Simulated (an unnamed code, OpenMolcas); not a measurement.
# What B3LYP cost for C8H18

C8H18 (SMILES CC(C)CC(C)(C)C) has 26 atoms, and is taken here as neutral and with spin multiplicity 3, which need not be its ground state. A run at the B3LYP-D4/def2-TZVP level (356 basis functions) finished in 56 s in the unnamed code, on 4 threads of an Intel Xeon 6975P-C (Granite Rapids).

Neighbour distances: C–C 1.53 to 1.55 Å, C–H 1.09 to 1.10 Å. Single point with forces, computed with the unnamed code. Settings: def2-TZVP (356 functions); unrestricted. B3LYP-D4 took 56 s on 4 threads of an Intel Xeon 6975P-C (Granite Rapids). Result: energy −315.56705 hartree, dipole 0.73 D.

Another geometry was used too. Neighbour distances: C–C 1.52 to 1.54 Å, C–H 1.09 to 1.10 Å. Single point with forces, run with OpenMolcas 26.06. Settings: ANO-L-VDZ (108 functions); unrestricted; TM. Result: energy −315.22938 hartree, dipole 0.94 D.

The B3LYP-D4/def2-TZVP run was launched with `dft run input.yaml --threads 4 --pin off --max-ram 11264MiB --backend cpu --events-out ev --progress --plain --runs-dir out`.

Times are wall-clock times, each measured once on a host shared with other jobs, which makes it rough. The times of the unnamed code are those of a development build of December 2026. Unless noted, its times include a search for a lower state from other starts. Results belong to these settings; their convergence is not shown here.
